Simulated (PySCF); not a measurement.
# C6H7BrO: results and run times by method

C6H7BrO (SMILES O=C1C=C(Br)CCC1) has 15 atoms, and is taken here as neutral and with spin multiplicity 1. A run at the B3LYP/def2-SVP level (165 basis functions) needed 14 s in PySCF, on 1 thread of an Intel Xeon at 2.8 GHz. Every run below took under a minute.

Neighbour distances: C–Br 1.91 Å, C–O 1.21 Å, C–C 1.33 to 1.53 Å, C–H 1.08 to 1.10 Å. Single point, run with PySCF 2.14.0 (with in-house routines). Settings: def2-SVP (165 functions); density fitting; continuum solvent, dichloromethane. B3LYP took 14 s on 1 thread of an Intel Xeon at 2.8 GHz. Result: energy −2881.71890 hartree, HOMO–LUMO gap 5.22 eV, dipole 4.12 D.

The geometry is the same as above. NMR calculation, computed with PySCF 2.14.0 (with in-house routines). Settings: pcSseg-1 (195 functions); density fitting; continuum solvent, dichloromethane. KT3 took 28 s on 1 thread of an Intel Xeon at 2.8 GHz. Result: mean C shielding 85.5 ppm, mean H shielding 28.68 ppm, HOMO–LUMO gap 3.41 eV.

Times are wall-clock times, each measured once on a shared host, where other jobs can slow it. Results belong to these settings; their convergence is not shown here.
